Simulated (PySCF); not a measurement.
# The cost of calculations on C7H13F

C7H13F (SMILES CC1CCCC(F)C1) has 21 atoms, and is taken here as neutral and with spin multiplicity 1. An NMR calculation at the PBE0/cc-pVDZ level (177 basis functions) took 46 s in PySCF, on 1 thread of an Arm Neoverse N1. Every run below took under five minutes.

Neighbour distances: C–F 1.39 Å, C–C 1.52 to 1.53 Å, C–H 1.09 to 1.10 Å. NMR calculations, run with PySCF 2.14.0 (with in-house routines). Settings: density fitting. Each run used 1 thread of an Arm Neoverse N1.
- PBE (pcSseg-1, 201 functions): 77 s; mean C shielding 137.0 ppm, mean H shielding 29.98 ppm, HOMO–LUMO gap 7.49 eV
- PBE0 (cc-pVDZ, 177 functions): 46 s; mean C shielding 156.3 ppm, mean H shielding 30.17 ppm, HOMO–LUMO gap 10.00 eV

No ratio is drawn from the two times, since the runs differ in settings.

Times are wall-clock times, each measured once on a shared host, where other jobs can slow it. The results hold for the settings shown, and need not be converged.
